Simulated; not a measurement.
# Timings for CH9AlGaNO: HF and r²SCAN

CH9AlGaNO has 14 atoms, and is taken here as neutral and with spin multiplicity 1. A run at the r²SCAN-D4/def2-SVP level (137 basis functions) took 5.1 s, on 2 threads of an Intel Xeon at 2.5 GHz (Skylake/Cascade Lake). Every run below took under ten seconds.

Neighbour distances include: Ga–Al 2.75 Å, Ga–O 2.01 Å, Al–O 1.88 Å, Al–N 2.26 Å. Single points, run with an electronic-structure code. Each run used 2 threads of an Intel Xeon at 2.5 GHz (Skylake/Cascade Lake).

| Method | Basis | Energy (hartree) | Wall time | Notes |
| --- | --- | --- | --- | --- |
| r²SCAN-D4 | def2-SVP (137 functions) | −2340.22038 | 5.1 s | no search from other starts |
| HF | STO-3G (51 functions) | −2310.03958 | 3.3 s |  |

No ratio is drawn from the two times, since the runs differ in settings.

The r²SCAN-D4/def2-SVP run was launched with `dft run input.yaml --threads 2 --pin off --max-ram 4350MiB --events-out events.jsonl --progress --plain --runs-dir runs`.

Times are wall-clock times, each measured once on a shared host, where other jobs can slow it. The program was a development build of December 2026, and later builds may differ in speed. Unless noted, its times include a search for a lower state from other starts. The results hold for the settings shown, and need not be converged.
